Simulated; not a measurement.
# Mg5H8O9 at 2 levels of theory: results, times and hardware

The system is a periodic cell of composition Mg5H8O9. A run at the r²SCAN level (22 atoms, 7×7×1 k mesh) finished in 21 s, on 1 thread of an Arm Neoverse V2. Every run below took under a minute.

Starting cell: 22 atoms, space group P-3m1, edges of 3.143, 3.143 and 22.772 Å, angles of 90°, 90° and 120°, 8.86 Å³ per atom. Relaxation of the atoms, run with an electronic-structure code. Further output: populations and field gradients. Settings: plane waves to 420 eV with PAW; a 7×7×1 k mesh; no spin polarisation. PBE took 23 s on 1 thread of an Arm Neoverse V2. Result: gap 3.38 eV.

Cell: 22 atoms, space group P-3m1, edges of 3.143, 3.143 and 22.772 Å, angles of 90°, 90° and 120°, 8.86 Å³ per atom. Single point with forces, stress, populations and field gradients, computed with an electronic-structure code. Settings: plane waves to 500 eV with PAW; a 7×7×1 k mesh; no spin polarisation. r²SCAN took 21 s on 1 thread of an Arm Neoverse V2. Result: gap 3.97 eV, pressure −3.9 GPa, largest force 0.398 eV/Å.

The r²SCAN run was launched with `dft run input.yaml --threads 1 --pin off --max-ram 2560MiB --backend cpu --events-out ev --progress --plain --runs-dir out`.

Each time is the wall time of a single run on a host shared with other jobs, which makes it rough. The times of the program are those of a development build of December 2026. Gaps are read on the k mesh, which can miss the band edges. The results hold for the settings shown, and need not be converged.
